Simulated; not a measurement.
The cost of calculations on B2SiH5SOCl

B2SiH5SOCl has 11 atoms, and is taken here as neutral and with spin multiplicity 3, which need not be its ground state. A run at the B2PLYP/x2c-TZVPPall level (289 basis functions) needed 21 s, on 4 threads of an Intel Xeon 6975P-C (Granite Rapids). Every run below took under a minute.

Neighbour distances include: Si–Cl 2.03 Å, Si–S 2.26 Å, Si–O 1.63 Å, B–S 2.10 Å. Single points, run with an electronic-structure code. Each run used 4 threads of an Intel Xeon 6975P-C (Granite Rapids).

Method        Basis                         Energy (hartree)  Wall time  Notes
BHLYP-D3(BJ)  def2-TZVPD (294 functions)    −1275.80253       33 s       restricted open-shell
B2PLYP        x2c-TZVPPall (289 functions)  −1278.54988       21 s       18 frozen orbitals; unrestricted

No cost ratio is given, since the runs differ in settings.

The B2PLYP/x2c-TZVPPall run was launched with:
    dft run in.yaml --threads 4 --pin off --events-out ev --progress --plain --max-ram 10444MiB

Times are wall-clock times, each measured once on a host shared with other jobs, which makes it rough. The times of the program are those of a development build of December 2026. Unless noted, its times include a search for a lower state from other starts. Results belong to these settings; their convergence is not shown here.
